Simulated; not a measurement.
# Cu4Br3 at 3 levels of theory: results, times and hardware

Cu4Br3 has 7 atoms, and is taken here as neutral and with spin multiplicity 2. A run at the PBE0-D4/def2-SVP level (220 basis functions) took 17 s, on 4 threads of an Intel Xeon 6975P-C (Granite Rapids). Every run below took under a minute.

Neighbour distances: Cu–Br 2.30 to 2.46 Å, Cu–Cu 2.44 to 2.68 Å. Single points, run with an electronic-structure code. Settings: def2-SVP (220 functions); unrestricted; no search from other starts. Each run used 4 threads of an Intel Xeon 6975P-C (Granite Rapids).

| Method | Energy (hartree) | Wall time | Notes |
| --- | --- | --- | --- |
| PBE-D4 | −14280.80944 | 5.5 s | started from an earlier run |
| r²SCAN-D4 | −14282.88816 | 15 s | started from an earlier run |
| PBE0-D4 | −14281.08699 | 17 s |  |

No ratio to PBE-D4 is drawn for r²SCAN-D4 or PBE0-D4, because of different settings or a start from an earlier run.

The PBE0-D4 run was launched with `dft run in.yaml --threads 4 --pin off --events-out ev --progress --plain --max-ram 6963MiB`.

Each time is the wall time of a single run on a host shared with other jobs, which makes it rough. The times of the program are those of a development build of December 2026. The results hold for the settings shown, and need not be converged.
